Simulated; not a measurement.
# What HF and r²SCAN cost for C3H9Si

C3H9Si (SMILES CCC[SiH2]) has 13 atoms, and is taken here as neutral and with spin multiplicity 2. A run at the r²SCAN-D4/def2-SVP level (105 basis functions) needed 2.7 s, on 2 threads of an Arm Neoverse V2.

Neighbour distances: Si–C 1.90 Å, C–C 1.52 to 1.53 Å, Si–H 1.46 Å, C–H 1.09 Å. Single points, run with an electronic-structure code. Settings: unrestricted. Each run used 2 threads of an Arm Neoverse V2.

| Method | Basis | Energy (hartree) | Wall time | Notes |
| --- | --- | --- | --- | --- |
| r²SCAN-D4 | def2-SVP (105 functions) | −408.89308 | 2.7 s | no search from other starts |
| HF | STO-3G (33 functions) | −403.02372 | 0.14 s |  |

No cost ratio is given, since the runs differ in settings.

The r²SCAN-D4/def2-SVP run was launched with `dft run input.yaml --threads 2 --pin off --max-ram 4350MiB --events-out events.jsonl --progress --plain --runs-dir runs`.

Each time is the wall time of a single run on a shared host, where other jobs can slow it. The program was a development build of December 2026, and later builds may differ in speed. Unless noted, its times include a search for a lower state from other starts. The results hold for the settings shown, and need not be converged.
